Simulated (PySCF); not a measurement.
# What PBE and B3LYP cost for C15H11NO3

C15H11NO3 (SMILES O=C1C(=NO)C(c2ccccc2)Oc2ccccc21) has 30 atoms, and is taken here as neutral and with spin multiplicity 1. An NMR calculation at the B3LYP/pcSseg-1 level (378 basis functions) needed 8.8 min in PySCF, on 1 thread of an Intel Xeon Platinum 8259CL (Cascade Lake).

Neighbour distances include: N–O 1.38 Å, C–O 1.21 to 1.42 Å, C–N 1.27 Å, C–C 1.38 to 1.52 Å. NMR calculations, computed with PySCF 2.14.0 (with in-house routines). Settings: pcSseg-1 (378 functions); density fitting. Each one ran with 1 thread of an Intel Xeon Platinum 8259CL (Cascade Lake).
- PBE: 14 min; mean C shielding 48.6 ppm, mean H shielding 24.12 ppm, HOMO–LUMO gap 2.74 eV
- B3LYP: 8.8 min; mean C shielding 45.0 ppm, mean H shielding 24.32 ppm, HOMO–LUMO gap 4.35 eV
- PBE0 (also fields on a grid): 9.4 min; mean C shielding 50.8 ppm, mean H shielding 24.08 ppm, HOMO–LUMO gap 4.74 eV

No ratio to PBE is drawn for B3LYP or PBE0, because of different settings or possibly different loads on the hosts. A busy host probably lengthened the runs of PBE, B3LYP and PBE0.

Times are wall-clock times, each measured once on a shared host, where other jobs can slow it. Results belong to these settings; their convergence is not shown here.
